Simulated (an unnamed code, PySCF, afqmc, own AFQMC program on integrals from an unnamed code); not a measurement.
C2H6N at 15 levels of theory: results, times and hardware

C2H6N has 9 atoms, and is taken here as neutral and with spin multiplicity 2. A run at the AFQMC/HF/def2-SVP level (72 basis functions) finished in afqmc, on one NVIDIA H100 GPU and 2 threads of an AMD EPYC 7R13 (Zen 3), building on an earlier run.

Neighbour distances: C–N 1.42 Å, C–H 1.10 to 1.11 Å. Single points, run with the unnamed code. Settings: def2-SVP (72 functions); unrestricted. Each one ran with 8 threads of an Arm Neoverse V2.

Method   Energy (hartree)  Correlation energy (hartree)  Wall time  Notes
PBE      −134.21992        –                             0.34 s
SVWN5    −133.18221        –                             0.22 s
r²SCAN   −134.31979        –                             0.82 s
HF       −133.52787        –                             0.18 s
B3LYP    −134.40729        –                             0.42 s
PBE0-D4  −134.24493        –                             0.42 s
ωB97M-V  −134.31963        –                             1.3 s
B2PLYP   −134.24495        –                             0.50 s     3 frozen orbitals
MP2      −133.95256        −0.42469                      0.20 s     3 frozen orbitals
RPA@PBE  −134.23622        −0.73714                      0.58 s     3 frozen orbitals
CCSD(T)  −134.01245        −0.48459                      1.3 s      3 frozen orbitals

No ratio to PBE is drawn for the higher levels, because of different settings or searches for a lower state. MP2 gives 88 % of the correlation energy of CCSD(T).

Neighbour distances: C–N 1.42 Å, C–H 1.10 to 1.11 Å. Single points, computed with the unnamed code. Settings: unrestricted. Hardware for each run: one NVIDIA H100 GPU and 1 thread of an AMD EPYC 7R13 (Zen 3).

Method   Basis                       Energy (hartree)  Correlation energy (hartree)  Wall time  Notes
PBE      def2-TZVP (129 functions)   −134.37352        –                             7.5 s
r²SCAN   def2-TZVP (129 functions)   −134.47426        –                             9.0 s
PBE0     def2-TZVP (129 functions)   −134.39167        –                             8.5 s
B2PLYP   def2-TZVP (129 functions)   −134.42573        –                             9.0 s      3 frozen orbitals
CCSD(T)  def2-TZVPP (177 functions)  −134.26936        −0.58887                      3.6 s      3 frozen orbitals

No ratio to PBE/def2-TZVP is drawn for the higher levels, because of different settings or searches for a lower state.

The geometry is the same as just above. Single point, run with afqmc (an in-house AFQMC program). Settings: def2-SVP (72 functions); unrestricted; 19 correlated electrons; integrals made beforehand. AFQMC/HF (phaseless, with the HF trial state; statistical error 0.76 millihartree) result: energy −134.01358 hartree.

Neighbour distances: C–N 1.42 Å, C–H 1.10 to 1.11 Å. Single points, computed with PySCF 2.14.0. Settings: def2-TZVPP (177 functions); unrestricted; density fitting. Each one ran with 2 threads of an AMD EPYC 9R45 (Zen 5).

Method     Energy (hartree)  Correlation energy (hartree)  Dipole (D)  Notes
PBE-D4     −134.37978        –                             1.69
r²SCAN-D4  −134.47779        –                             1.69
PBE0-D4    −134.39701        –                             1.71
B2PLYP     −134.43267        –                             –           3 frozen orbitals
MP2        −134.20738        −0.52694                      –           3 frozen orbitals
CCSD(T)    −134.26970        −0.58926                      –           3 frozen orbitals

MP2 gives 89 % of the correlation energy of CCSD(T).

The AFQMC/HF/def2-SVP run was launched with:
    afqmc ham --method phaseless --trial hf --walkers 4000 --populations 20 --least-time 40 --time-step 0.005 --steps-per-block 20 --equilibration-blocks 112 --max-blocks 4000 --target-error 0.00078 --factor-cut 1e-05 --start spin_pure --seed 2601 --taylor-order 6

Times are wall-clock times, each measured once on a host shared with other jobs, which makes it rough. Other jobs may have used the GPU too. The unnamed code was a development build of December 2026, and later builds may differ in speed. Unless noted, its times include a search for a lower state from other starts. The results hold for the settings shown, and need not be converged.
